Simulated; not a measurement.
What PBE and CCSD(T) cost for CBS2

CBS2 has 4 atoms, and is taken here with a charge of −1 and with spin multiplicity 1. A run at the CCSD(T)/def2-TZVPPD level (176 basis functions) finished in 62 s, on 2 threads of an Arm Neoverse V2. Every run below took under five minutes.

Neighbour distances: C–S 1.59 Å, B–S 1.68 Å, B–C 1.40 Å. Single points, run with an electronic-structure code. Settings: def2-TZVPPD (176 functions). Each run used 2 threads of an Arm Neoverse V2.

Method     Energy (hartree)  Correlation energy (hartree)  HOMO–LUMO gap (eV)  Wall time  Notes
PBE-D4     −858.99709        –                             –                   28 s
r²SCAN-D4  −859.32246        –                             –                   2.6 min
B3LYP-D4   −859.46160        –                             –                   41 s
PBE0-D4    −859.05467        –                             1.40                46 s
ωB97M-V    −859.35013        –                             –                   4.5 min
CCSD(T)    −858.31161        −0.65207                      –                   62 s       12 frozen orbitals

With matching settings and hardware, r²SCAN-D4 took about 5.6 times as long as PBE-D4, ωB97M-V about 9.7 times and CCSD(T) about 2.2 times.

The CCSD(T) run was launched with:
    dft run in.yaml --threads 2 --pin off --events-out ev --progress --plain --max-ram 4352MiB

Times are wall-clock times, each measured once on a host shared with other jobs, which makes it rough. The program was a development build of December 2026, and later builds may differ in speed. Unless noted, its times include a search for a lower state from other starts. The results hold for the settings shown, and need not be converged.
